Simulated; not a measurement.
# What PBEsol and HSE06 cost for TiZnN2

The system is a crystal of composition TiZnN2. A run at the HSE06 level (4 atoms, 4×4×4 k mesh) took 16 s, on 4 threads of an Arm Neoverse N1.

Cell: 4 atoms, space group P4/mmm, edges of 3.016, 3.016 and 4.234 Å, angles of 90°, 9.63 Å³ per atom. Single points with forces, stress and fields on a grid, run with an electronic-structure code. Settings: plane waves to 420 eV with PAW; no spin polarisation. Hardware for each run: 4 threads of an Arm Neoverse N1.

| Method | k mesh | Gap (eV) | Pressure (GPa) | Wall time |
| --- | --- | --- | --- | --- |
| PBEsol | 6×6×4 | none | −3.7 | 1.5 s |
| HSE06 | 4×4×4 | none | −1.8 | 16 s |

No cost ratio is given, since the runs differ in settings.

The HSE06 run was launched with `dft run input.yaml --threads 4 --pin off --max-ram 3686MiB --backend cpu --events-out ev --progress --plain --runs-dir out`.

Times are wall-clock times, each measured once on a host shared with other jobs, which makes it rough. The times of the program are those of a development build of December 2026. The 4×4×4 mesh is coarse, and a denser one would cost more. Results belong to these settings; their convergence is not shown here.
